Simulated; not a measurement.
# What PBE and PBE0 cost for Li11F11

Li11F11 has 22 atoms, and is taken here with a charge of −1 and with spin multiplicity 2. A run at the PBE0-D4/def2-SVP level (253 basis functions) took 74 s, on 4 threads of an Arm Neoverse V2. Every run below took under five minutes.

Neighbour distances: Li–F 1.76 to 1.83 Å, Li–Li 2.41 to 3.18 Å. Single points, computed with an electronic-structure code. Settings: def2-SVP (253 functions); unrestricted; no search from other starts. Each run used 4 threads of an Arm Neoverse V2.

| Method | Energy (hartree) | Wall time | Notes |
| --- | --- | --- | --- |
| BLYP-D4 | −1181.62358 | 22 s | started from an earlier run |
| PBE-D4 | −1180.40297 | 26 s | started from an earlier run |
| PBE0-D4 | −1180.44490 | 74 s |  |

No ratio to PBE-D4 is drawn for PBE0-D4, since the runs differ in settings. The highest filled level lies above zero in at least one run, where the extra charge is then held only by the finite basis.

The starting geometry is the same as above. Geometry optimisation, run with an electronic-structure code. Settings: def2-SVP (253 functions); unrestricted; no search from other starts. r²SCAN-D4 took 3.7 min on 4 threads of an Arm Neoverse V2. Result: energy −1181.18439 hartree.

The highest filled level lies above zero in at least one run, where the extra charge is then held only by the finite basis.

The PBE0-D4 run was launched with `dft run in.yaml --threads 4 --pin off --events-out ev --progress --plain --max-ram 6963MiB`.

Each time is the wall time of a single run on a host shared with other jobs, which makes it rough. The times of the program are those of a development build of December 2026. The results hold for the settings shown, and need not be converged.
